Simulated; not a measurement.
# How long does PBE0 take for BSiH5O?

BSiH5O (SMILES BO[SiH3]) has 8 atoms, and is taken here as neutral and with spin multiplicity 3, which need not be its ground state. A run at the PBE0/def2-TZVPD level (165 basis functions) took 4.2 s, on 2 threads of an Arm Neoverse V2. Every run below took under ten seconds.

Neighbour distances: Si–O 1.66 Å, B–O 1.35 Å, Si–H 1.48 Å, B–H 1.19 to 1.20 Å. Single point, computed with an electronic-structure code. Settings: def2-TZVPD (165 functions); unrestricted. PBE0 took 4.2 s on 2 threads of an Arm Neoverse V2. Result: energy −392.24029 hartree.

Another geometry was used too. Neighbour distances: Si–O 1.61 Å, B–O 1.31 Å, Si–H 1.46 to 1.47 Å, B–H 1.18 Å. Single point, computed with an electronic-structure code. Settings: def2-SVP (71 functions); unrestricted; no search from other starts. r²SCAN-D4 took 1.8 s on 2 threads of an Arm Neoverse V2. Result: energy −392.17771 hartree.

The PBE0/def2-TZVPD run was launched with `dft run input.yaml --threads 2 --pin off --max-ram 4350MiB --events-out events.jsonl --progress --plain --runs-dir runs`.

Times are wall-clock times, each measured once on a shared host, where other jobs can slow it. The times of the program are those of a development build of December 2026. Unless noted, its times include a search for a lower state from other starts. Results belong to these settings; their convergence is not shown here.
